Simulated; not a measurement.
# How long does PBE0 take for GaPH3F3?

GaPH3F3 has 8 atoms, and is taken here with a charge of −1 and with spin multiplicity 2. A run at the PBE0-D4/def2-TZVPD level (244 basis functions) took 18 s, on 4 threads of an Arm Neoverse V2, building on an earlier run. Every run below took under a minute.

Neighbour distances: Ga–P 2.51 Å, P–F 1.58 Å, Ga–H 1.57 Å. Single points, computed with an electronic-structure code. Settings: def2-TZVPD (244 functions); unrestricted; no search from other starts; started from an earlier run. Each one ran with 4 threads of an Arm Neoverse V2.

| Method | Energy (hartree) | Wall time |
| --- | --- | --- |
| PBE-D4 | −2567.03196 | 11 s |
| r²SCAN-D4 | −2567.60110 | 29 s |
| PBE0-D4 | −2567.08836 | 18 s |

No ratio to PBE-D4 is drawn for r²SCAN-D4 or PBE0-D4, because of a start from an earlier run. The highest filled level lies above zero in at least one run, where the extra charge is then held only by the finite basis.

The PBE0-D4 run was launched with `dft run in.yaml --threads 4 --pin off --events-out ev --progress --plain --max-ram 3916MiB`.

Times are wall-clock times, each measured once on a host shared with other jobs, which makes it rough. The times of the program are those of a development build of December 2026. The results hold for the settings shown, and need not be converged.
